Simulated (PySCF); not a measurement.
# What ωB97X-D and PBE0 cost for C7H15OPS

C7H15OPS (SMILES OCP1(=S)CCCCCC1) has 25 atoms, and is taken here as neutral and with spin multiplicity 1. An NMR calculation at the PBE0/pcSseg-1 level (259 basis functions) needed 67 s in PySCF, on 1 thread of an Arm Neoverse V1.

Neighbour distances include: P–S 1.97 Å, C–P 1.83 to 1.85 Å, C–O 1.39 Å, C–C 1.52 to 1.54 Å. NMR calculations, computed with PySCF 2.14.0 (with in-house routines). Settings: pcSseg-1 (259 functions); density fitting. Each run used 1 thread of an Arm Neoverse V1.

| Method | Mean C shielding (ppm) | Mean H shielding (ppm) | HOMO–LUMO gap (eV) | Wall time | Notes |
| --- | --- | --- | --- | --- | --- |
| PBE0 | 148.7 | 29.19 | 7.43 | 67 s | continuum solvent, chloroform |
| ωB97X-D | 149.3 | 29.46 | 10.59 | 90 s |  |

No cost ratio is given, since the runs differ in settings.

Times are wall-clock times, each measured once on a shared host, where other jobs can slow it. Results belong to these settings; their convergence is not shown here.
